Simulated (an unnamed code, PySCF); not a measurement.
# Timings for C2H10OSi4: r²SCAN and more

C2H10OSi4 (SMILES C#C[SiH]([SiH3])[SiH2]O[SiH3]) has 17 atoms, and is taken here as neutral and with spin multiplicity 1.

Neighbour distances include: Si–Si 2.31 to 2.33 Å, Si–O 1.61 to 1.63 Å, Si–C 1.86 Å, C–C 1.20 Å. Single points, computed with the unnamed code. Each one ran with 2 threads of an Intel Xeon at 2.7 GHz.
- r²SCAN-D4 (def2-SVP, 164 functions; no search from other starts): 4.5 s; energy −1314.73621 hartree, HOMO–LUMO gap 5.33 eV
- HF (STO-3G, 61 functions): 0.77 s; energy −1296.87480 hartree

No cost ratio is given, since the runs differ in settings.

Neighbour distances include: Si–Si 2.31 to 2.33 Å, Si–O 1.61 to 1.63 Å, Si–C 1.86 Å, C–C 1.20 Å. NMR calculation with field gradients and fields on a grid, run with PySCF 2.14.0 (with in-house routines). Settings: pcSseg-1 (197 functions); density fitting; PBE0. Result: mean C shielding 92.1 ppm, mean H shielding 27.29 ppm, HOMO–LUMO gap 6.70 eV.

The r²SCAN-D4/def2-SVP run was launched with `dft run input.yaml --threads 2 --pin off --max-ram 5220MiB --events-out events.jsonl --progress --plain --runs-dir runs`.

Each time is the wall time of a single run on a shared host, where other jobs can slow it. The times of the unnamed code are those of a development build of December 2026. Unless noted, its times include a search for a lower state from other starts. The results hold for the settings shown, and need not be converged.
